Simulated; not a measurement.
# Timings for NbAl14O24: PBE, HSE06 and more

The system is a supercell of composition NbAl14O24 with a charge of +1 per cell. A run at the HSE06 level (39 atoms, 1×1×1 shifted k mesh) took 35 s, on 8 threads of an Intel Xeon Platinum 8488C (Sapphire Rapids), building on an earlier run. Every run below took under a minute.

Cell: 39 atoms, edges of 5.181, 10.361 and 10.361 Å, angles of 55.3°, 8.98 Å³ per atom. Single points with forces, run with an electronic-structure code. Settings: a 1×1×1 shifted k mesh; spin-polarised; total moment held. Each run used 8 threads of an Intel Xeon Platinum 8488C (Sapphire Rapids).

| Method | Basis | Gap (eV) | Largest force (eV/Å) | Net moment (μB) | Wall time | Notes |
| --- | --- | --- | --- | --- | --- | --- |
| PBE | PAW (an earlier set), 550 eV | 0.38 | 0.011 | 2.00 | 3.9 s |  |
| r²SCAN | PAW (an earlier set), 500 eV | 0.72 | 0.535 | 2.00 | 6.5 s |  |
| HSE06 | PAW (an earlier set), 420 eV | 1.91 | 1.032 | 2.00 | 35 s | started from an earlier run; also populations, field gradients and analysis of states |

No ratio to PBE is drawn for r²SCAN or HSE06, since the runs differ in settings.

The HSE06 run was launched with `dft run input.yaml --threads 8 --pin off --max-ram 18841MiB --backend cpu --events-out ev --progress --plain --runs-dir out`.

Each time is the wall time of a single run on a shared host, where other jobs can slow it. The program was a development build of December 2026, and later builds may differ in speed. With spin, its times can include a search for a lower state. Gaps lie between the cell's highest filled and lowest empty level on the k mesh. The 1×1×1 mesh is coarse, and a denser one would cost more. The results hold for the settings shown, and need not be converged.
